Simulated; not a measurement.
# The cost of calculations on C4H8NO

C4H8NO (SMILES O=CC1C[NH2+]C1) has 14 atoms, and is taken here with a charge of +1 and with spin multiplicity 1. A run at the CCSD(T)/def2-SVP level (124 basis functions) needed 20 s, on 2 threads of an Arm Neoverse V2. Every run below took under a minute.

Neighbour distances include: C–O 1.21 Å, C–N 1.51 Å, C–C 1.52 to 1.54 Å, N–H 1.03 Å. Single points, run with an electronic-structure code. Each run used 2 threads of an Arm Neoverse V2.

| Method | Basis | Energy (hartree) | Correlation energy (hartree) | Wall time | Notes |
| --- | --- | --- | --- | --- | --- |
| MP2 | def2-TZVPP (298 functions) | −286.37718 | −1.08856 | 9.0 s | 6 frozen orbitals |
| CCSD(T) | def2-SVP (124 functions) | −285.93443 | −0.97104 | 20 s | 6 frozen orbitals |

No cost ratio is given, since the runs differ in settings.

Another geometry was used too. Neighbour distances include: C–O 1.20 Å, C–N 1.49 Å, C–C 1.52 to 1.54 Å, N–H 1.02 to 1.04 Å. Single point, computed with an electronic-structure code. Settings: def2-SVP (124 functions); no search from other starts. r²SCAN-D4 took 2.1 s on 2 threads of an Arm Neoverse V2. Result: energy −286.54695 hartree.

The CCSD(T)/def2-SVP run was launched with `dft run input.yaml --threads 2 --pin off --max-ram 4350MiB --events-out events.jsonl --progress --plain --runs-dir runs`.

Times are wall-clock times, each measured once on a host shared with other jobs, which makes it rough. The program was a development build of December 2026, and later builds may differ in speed. Unless noted, its times include a search for a lower state from other starts. The results hold for the settings shown, and need not be converged.
